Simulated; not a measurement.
How long does r²SCAN take for Al2H2S2F4?

Al2H2S2F4 has 10 atoms, and is taken here as neutral and with spin multiplicity 1. A run at the r²SCAN-D4/def2-SVP level (138 basis functions) took 4.8 s, on 2 threads of an Arm Neoverse V2. Every run below took under ten seconds.

Neighbour distances include: S–S 2.07 Å, Al–S 2.24 to 2.75 Å, Al–Al 2.68 Å, Al–F 1.63 to 1.82 Å. Single points, run with an electronic-structure code. Hardware for each run: 2 threads of an Arm Neoverse V2.

Method     Basis                     Energy (hartree)  HOMO–LUMO gap (eV)  Wall time  Notes
r²SCAN-D4  def2-SVP (138 functions)  −1681.21861       4.48                4.8 s      no search from other starts
HF         STO-3G (58 functions)     −1657.95318       –                   0.44 s

No ratio is drawn from the two times, since the runs differ in settings.

The r²SCAN-D4/def2-SVP run was launched with:
    dft run input.yaml --threads 2 --pin off --max-ram 6090MiB --events-out events.jsonl --progress --plain --runs-dir runs

Times are wall-clock times, each measured once on a shared host, where other jobs can slow it. The times of the program are those of a development build of December 2026. Unless noted, its times include a search for a lower state from other starts. The results hold for the settings shown, and need not be converged.
